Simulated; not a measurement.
# Timings for Sr8Sn8HO24: PBEsol and HSE06

The system is a supercell of composition Sr8Sn8HO24 with a charge of +1 per cell. A run at the HSE06 level (41 atoms, 1×1×1 shifted k mesh) took 12 s, on one NVIDIA GB300 GPU and 8 threads of an Arm Neoverse V2. Every run below took under a minute.

Cell: 41 atoms, edges of 8.117 Å, angles of 90°, 13.04 Å³ per atom. Single point with forces, populations and analysis of states, run with an electronic-structure code. Settings: plane waves to 420 eV with PAW; a 1×1×1 shifted k mesh; no spin polarisation; symmetry off. HSE06 took 12 s on one NVIDIA GB300 GPU and 8 threads of an Arm Neoverse V2. Result: gap 4.64 eV, largest force 0.877 eV/Å.

The forces show that the atoms are well away from equilibrium.

Starting cell: 41 atoms, edges of 8.117 Å, angles of 90°, 13.04 Å³ per atom. Its atoms' positions may differ from those above. Relaxation of the atoms, run with an electronic-structure code. Further output: populations. Settings: plane waves to 420 eV with PAW; a 1×1×1 shifted k mesh; no spin polarisation; symmetry off. PBEsol took 15 s on one NVIDIA GB300 GPU and 8 threads of an Arm Neoverse V2. Result: gap 2.99 eV.

The HSE06 run was launched with `dft run in.yaml --threads 8 --pin off --max-ram 118750MiB --runs-dir r --events-out ev --progress --plain --backend cuda --devices 0,`.

Each time is the wall time of a single run on a host shared with other jobs, which makes it rough. Other jobs may have used the GPU too. The program was a development build of December 2026, and later builds may differ in speed. Gaps lie between the cell's highest filled and lowest empty level on the k mesh. The 1×1×1 mesh is coarse, and a denser one would cost more. Results belong to these settings; their convergence is not shown here.
